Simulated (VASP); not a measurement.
# The cost of calculations on Ba2HgN

The system is a crystal of composition Ba2HgN. A run at the HSE06 level (4 atoms, 3×3×3 k mesh) took 13 min in VASP, with 1 MPI rank on an Intel Xeon.

Starting cell: 4 atoms, space group R-3m, edges of 4.283, 4.283 and 7.677 Å, angles of 106.2°, 90° and 120°, 28.87 Å³ per atom. Relaxation of the atoms, run with VASP 6.6.1. Settings: plane waves to 520 eV with PAW (Ba_sv, Hg, N); a 7×7×7 k mesh; no spin polarisation. PBE took 3.7 min with 1 MPI rank on an AMD EPYC (Zen 5). Result: no gap.

The cell is the same as at the start above. Single point with forces and stress, computed with VASP 6.6.1. Settings: plane waves to 520 eV with PAW (Ba_sv, Hg, N); a 3×3×3 k mesh; no spin polarisation. HSE06 took 13 min with 1 MPI rank on an Intel Xeon. Result: no gap, pressure 2.9 GPa, largest force 2.563 eV/Å.

The forces show that the atoms are well away from equilibrium. The time of HSE06 includes a first step with PBE, which took 14 s.

Each step of the HSE06 run was launched with `mpirun -np 1 vasp_std > vasp.out`.

Times are wall-clock times, each measured once on a shared host, where other jobs can slow it. The 3×3×3 mesh is coarse, and a denser one would cost more. Results belong to these settings; their convergence is not shown here.
